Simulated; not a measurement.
# AlGe2HCl at 2 levels of theory: results, times and hardware

AlGe2HCl (SMILES [Cl][AlH-]1[Ge+]=[Ge+]1) has 5 atoms, and is taken here with a charge of +1 and with spin multiplicity 3, which need not be its ground state. A run at the r²SCAN-D4/def2-SVP level (105 basis functions) needed 21 s, on 1 thread of an Intel Xeon at 2.5 GHz (Skylake/Cascade Lake).

Neighbour distances: Ge–Ge 2.35 Å, Al–Ge 2.73 to 2.74 Å, Al–Cl 2.00 Å, Al–H 1.55 Å. Single points, computed with an electronic-structure code. Settings: unrestricted. Each run used 1 thread of an Intel Xeon at 2.5 GHz (Skylake/Cascade Lake).

| Method | Basis | Energy (hartree) | Wall time | Notes |
| --- | --- | --- | --- | --- |
| r²SCAN-D4 | def2-SVP (105 functions) | −4856.17897 | 21 s | no search from other starts |
| HF | STO-3G (55 functions) | −4797.52682 | 20 s |  |

No ratio is drawn from the two times, since the runs differ in settings. ⟨S²⟩ of the unrestricted determinant reaches 2.36, against 2.00 for a pure spin state. A busy host probably lengthened the run of HF/STO-3G.

The r²SCAN-D4/def2-SVP run was launched with `dft run input.yaml --threads 1 --pin off --max-ram 2610MiB --events-out events.jsonl --progress --plain --runs-dir runs`.

Each time is the wall time of a single run on a host shared with other jobs, which makes it rough. The program was a development build of December 2026, and later builds may differ in speed. Unless noted, its times include a search for a lower state from other starts. Results belong to these settings; their convergence is not shown here.
